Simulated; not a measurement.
C4H4BBrO: results and run times by method

C4H4BBrO (SMILES OC1=CBC(Br)=C1) has 11 atoms, and is taken here as neutral and with spin multiplicity 1. A run at the r²SCAN-D4/def2-SVP level (136 basis functions) finished in 1.7 s, on 2 threads of an AMD EPYC 9R45 (Zen 5). Every run below took under ten seconds.

Neighbour distances include: C–Br 1.89 Å, C–O 1.34 Å, C–C 1.33 to 1.49 Å, B–C 1.52 to 1.61 Å. Single points, run with an electronic-structure code. Each run used 2 threads of an AMD EPYC 9R45 (Zen 5).

Method     Basis                     Energy (hartree)  HOMO–LUMO gap (eV)  Wall time  Notes
r²SCAN-D4  def2-SVP (136 functions)  −2828.35316       1.79                1.7 s      no search from other starts
HF         STO-3G (52 functions)     −2794.76259       –                   0.28 s

No cost ratio is given, since the runs differ in settings.

The r²SCAN-D4/def2-SVP run was launched with:
    dft run input.yaml --threads 2 --pin off --max-ram 5220MiB --events-out events.jsonl --progress --plain --runs-dir runs

Each time is the wall time of a single run on a shared host, where other jobs can slow it. The program was a development build of December 2026, and later builds may differ in speed. Unless noted, its times include a search for a lower state from other starts. The results hold for the settings shown, and need not be converged.
